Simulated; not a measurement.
# What PBE and CCSD(T) cost for C2H6Cl2

C2H6Cl2 (SMILES CCl.CCl) has 10 atoms, and is taken here as neutral and with spin multiplicity 1. A run at the CCSD(T)/def2-SVP level (94 basis functions) needed 21 s, on 1 thread of an Intel Xeon at 2.5 GHz (Skylake/Cascade Lake). Every run below took under a minute.

Neighbour distances: C–Cl 1.78 Å, C–H 1.09 Å. No bond of normal length joins CH3Cl and CH3Cl, which come within 2.75 Å. Single points, run with an electronic-structure code. Settings: def2-SVP (94 functions). Each run used 1 thread of an Intel Xeon at 2.5 GHz (Skylake/Cascade Lake).

| Method | Energy (hartree) | Correlation energy (hartree) | Wall time | Notes |
| --- | --- | --- | --- | --- |
| PBE-D3(BJ)-ATM | −999.37116 | – | 4.8 s |  |
| SVWN5 | −996.11209 | – | 4.2 s |  |
| B97M-V | −999.62201 | – | 23 s |  |
| HF | −997.87287 | – | 3.3 s |  |
| B3LYP | −999.89744 | – | 8.8 s |  |
| HSE06-D3(BJ) | −999.44610 | – | 8.4 s |  |
| ωB97M-V | −999.76044 | – | 27 s |  |
| B2PLYP | −999.46632 | – | 14 s | 12 frozen orbitals |
| MP2 | −998.44191 | −0.56904 | 5.7 s | 12 frozen orbitals |
| RPA@PBE | −998.80236 | −0.95623 | 11 s | 12 frozen orbitals |
| CCSD(T) | −998.51562 | −0.64276 | 21 s | 12 frozen orbitals |

No ratio to PBE-D3(BJ)-ATM is drawn for the higher levels, because of different settings or possibly different loads on the hosts. MP2 gives 89 % of the correlation energy of CCSD(T). A busy host probably lengthened several of these runs.

The CCSD(T) run was launched with `dft run job.yaml --threads 1 --pin off --max-ram 2610MiB --events-out events.jsonl --progress --plain --runs-dir runs`.

Each time is the wall time of a single run on a host shared with other jobs, which makes it rough. The times of the program are those of a development build of December 2026. Unless noted, its times include a search for a lower state from other starts. Results belong to these settings; their convergence is not shown here.
